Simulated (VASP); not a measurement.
# The cost of calculations on CsAg3Cu

The system is a periodic cell of composition CsAg3Cu. A run at the r²SCAN level (5 atoms, 6×6×6 k mesh) needed 14 min in VASP, with 1 MPI rank on an Intel Xeon.

Cell: 5 atoms, edges of 4.858, 4.858 and 5.508 Å, angles of 90°, 90° and 90.1°, 26.00 Å³ per atom. Single points with forces and stress, computed with VASP 6.6.1. Settings: a 6×6×6 k mesh; no spin polarisation.

| Method | Basis | Gap (eV) | Pressure (GPa) | Largest force (eV/Å) | Wall time | Hardware |
| --- | --- | --- | --- | --- | --- | --- |
| PBE | PAW (Ag, Cs_sv, Cu), 600 eV | none | 0.0 | 0.008 | 3.0 min | 1 MPI rank, AMD EPYC (Zen 5) |
| r²SCAN | PAW (Ag, Cs_sv, Cu), 660 eV | none | −1.5 | 0.124 | 14 min | 1 MPI rank, Intel Xeon |

No ratio is drawn from the two times, since the runs differ in hardware and settings. The time of r²SCAN includes a first step with PBE, which took 3.3 min.

Each step of the r²SCAN run was launched with `mpirun -np 1 vasp_std > vasp.out`.

Each time is the wall time of a single run on a shared host, where other jobs can slow it. The results hold for the settings shown, and need not be converged.
